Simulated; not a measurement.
# What HF and r²SCAN cost for CH5AlGe

CH5AlGe (SMILES [CH3][Ge][AlH2]) has 8 atoms, and is taken here as neutral and with spin multiplicity 3, which need not be its ground state. A run at the r²SCAN-D4/def2-SVP level (89 basis functions) took 1.4 s, on 2 threads of an Intel Xeon 6975P-C (Granite Rapids). Every run below took under ten seconds.

Neighbour distances: Al–Ge 2.43 Å, Ge–C 2.04 Å, Al–H 1.57 Å, C–H 1.09 Å. Single points, computed with an electronic-structure code. Settings: unrestricted. Each run used 2 threads of an Intel Xeon 6975P-C (Granite Rapids).
- r²SCAN-D4 (def2-SVP, 89 functions; no search from other starts): 1.4 s; energy −2360.03604 hartree
- HF (STO-3G, 37 functions): 0.18 s; energy −2331.00801 hartree

No cost ratio is given, since the runs differ in settings.

The r²SCAN-D4/def2-SVP run was launched with `dft run input.yaml --threads 2 --pin off --max-ram 4350MiB --events-out events.jsonl --progress --plain --runs-dir runs`.

Each time is the wall time of a single run on a shared host, where other jobs can slow it. The times of the program are those of a development build of December 2026. Unless noted, its times include a search for a lower state from other starts. Results belong to these settings; their convergence is not shown here.
